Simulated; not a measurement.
# The cost of calculations on Ca5Pb3S8

The system is a periodic cell of composition Ca5Pb3S8. A run at the HSE06 level (64 atoms, 1×1×1 shifted k mesh) finished in 24 s, on one NVIDIA GB200 GPU and 8 threads of an Arm Neoverse V2. Every run below took under a minute.

Cell: 64 atoms, edges of 11.500 Å, angles of 90°, 23.77 Å³ per atom. Single point with forces, populations and analysis of states, run with an electronic-structure code. Settings: plane waves to 420 eV with PAW; a 1×1×1 shifted k mesh; no spin polarisation; symmetry off. HSE06 took 24 s on one NVIDIA GB200 GPU and 8 threads of an Arm Neoverse V2. Result: gap 3.02 eV, largest force 0.045 eV/Å.

Starting cell: 64 atoms, space group P1, edges of 11.469 Å, angles of 90°, 23.57 Å³ per atom. Relaxation of the atoms and part of the cell, computed with an electronic-structure code. Further output: populations. Settings: plane waves to 420 eV with PAW; a 1×1×1 shifted k mesh; no spin polarisation; symmetry off. PBEsol took 5.3 s on one NVIDIA GB200 GPU and 8 threads of an Arm Neoverse V2. Result: relaxed volume 23.77 Å³/atom, gap 2.27 eV.

The HSE06 run was launched with `dft run in.yaml --threads 8 --pin off --max-ram 118750MiB --runs-dir r --events-out ev --progress --plain --backend cuda --devices 0, --max-vram 170GiB`.

Times are wall-clock times, each measured once on a host shared with other jobs, which makes it rough. Other jobs may have used the GPU too. The times of the program are those of a development build of December 2026. Gaps are read on the k mesh, which can miss the band edges. Results belong to these settings; their convergence is not shown here.
